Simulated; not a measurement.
# The cost of calculations on AuPBrF3

AuPBrF3 has 6 atoms, and is taken here with a charge of +1 and with spin multiplicity 2. A run at the PBE0/def2-SVPD level (169 basis functions) needed 3.8 min, on 2 threads of an Arm Neoverse V2.

Neighbour distances: Au–Br 2.37 Å, Au–P 2.18 Å, P–F 1.54 Å. Single point with forces, run with an electronic-structure code. Settings: def2-mTZVPP (171 functions); restricted open-shell; scalar-relativistic; core potential. B97 took 8.0 min on 4 threads of an Arm Neoverse V1. Result: energy −3376.17199 hartree.

Another geometry was used too. Neighbour distances: Au–Br 2.38 Å, Au–P 2.20 Å, P–F 1.57 Å. Single point, run with an electronic-structure code. Settings: def2-SVPD (169 functions); unrestricted; core potential. PBE0 took 3.8 min on 2 threads of an Arm Neoverse V2. Result: energy −3349.23547 hartree.

The PBE0/def2-SVPD run was launched with `dft run input.yaml --threads 2 --pin off --max-ram 5220MiB --events-out events.jsonl --progress --plain --runs-dir runs`.

Times are wall-clock times, each measured once on a shared host, where other jobs can slow it. The times of the program are those of a development build of December 2026. Unless noted, its times include a search for a lower state from other starts. The results hold for the settings shown, and need not be converged.
